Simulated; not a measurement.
# C4H3NO: results and run times by method

C4H3NO (SMILES O=C1C=CC=N1) has 9 atoms, and is taken here as neutral and with spin multiplicity 1. A run at the CCSD(T)/def2-SVP level (99 basis functions) needed 9.0 s, on 2 threads of an Intel Xeon. Every run below took under ten seconds.

Neighbour distances: C–O 1.20 Å, C–N 1.28 to 1.45 Å, C–C 1.34 to 1.51 Å, C–H 1.09 to 1.10 Å. Single points, computed with an electronic-structure code. Each one ran with 2 threads of an Intel Xeon.
- MP2 (def2-TZVPP, 228 functions; 6 frozen orbitals): 6.3 s; energy −283.62506 hartree, correlation energy −1.03180 hartree
- CCSD(T) (def2-SVP, 99 functions; 6 frozen orbitals): 9.0 s; energy −283.17345 hartree, correlation energy −0.90837 hartree

No ratio is drawn from the two times, since the runs differ in settings.

Another geometry was used too. Neighbour distances: C–O 1.19 Å, C–N 1.27 to 1.43 Å, C–C 1.33 to 1.52 Å, C–H 1.07 to 1.08 Å. Single point, run with an electronic-structure code. Settings: def2-SVP (99 functions); no search from other starts. r²SCAN-D4 took 1.2 s on 2 threads of an Intel Xeon. Result: energy −283.78250 hartree.

The CCSD(T)/def2-SVP run was launched with `dft run input.yaml --threads 2 --pin off --max-ram 4350MiB --events-out events.jsonl --progress --plain --runs-dir runs`.

Times are wall-clock times, each measured once on a shared host, where other jobs can slow it. The times of the program are those of a development build of December 2026. Unless noted, its times include a search for a lower state from other starts. The results hold for the settings shown, and need not be converged.
